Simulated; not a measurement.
# What HF and r²SCAN cost for CH2LiSn

CH2LiSn has 5 atoms, and is taken here as neutral and with spin multiplicity 2. A run at the r²SCAN-D4/def2-SVP level (59 basis functions) needed 4.8 s, on 1 thread of an Arm Neoverse V1. Every run below took under ten seconds.

Neighbour distances include: Sn–C 1.97 Å, Li–Sn 2.95 Å, Li–C 2.17 Å, C–H 1.08 Å. Single points, computed with an electronic-structure code. Settings: unrestricted. Hardware for each run: 1 thread of an Arm Neoverse V1.
- r²SCAN-D4 (def2-SVP, 59 functions; no search from other starts; core potential): 4.8 s; energy −260.98173 hartree
- HF (STO-3G, 39 functions): 2.4 s; energy −6009.07549 hartree

No ratio is drawn from the two times, since the runs differ in settings. ⟨S²⟩ of the unrestricted determinant reaches 1.31, against 0.75 for a pure spin state.

The r²SCAN-D4/def2-SVP run was launched with `dft run input.yaml --threads 1 --pin off --max-ram 2610MiB --events-out events.jsonl --progress --plain --runs-dir runs`.

Times are wall-clock times, each measured once on a shared host, where other jobs can slow it. The times of the program are those of a development build of December 2026. Unless noted, its times include a search for a lower state from other starts. Results belong to these settings; their convergence is not shown here.
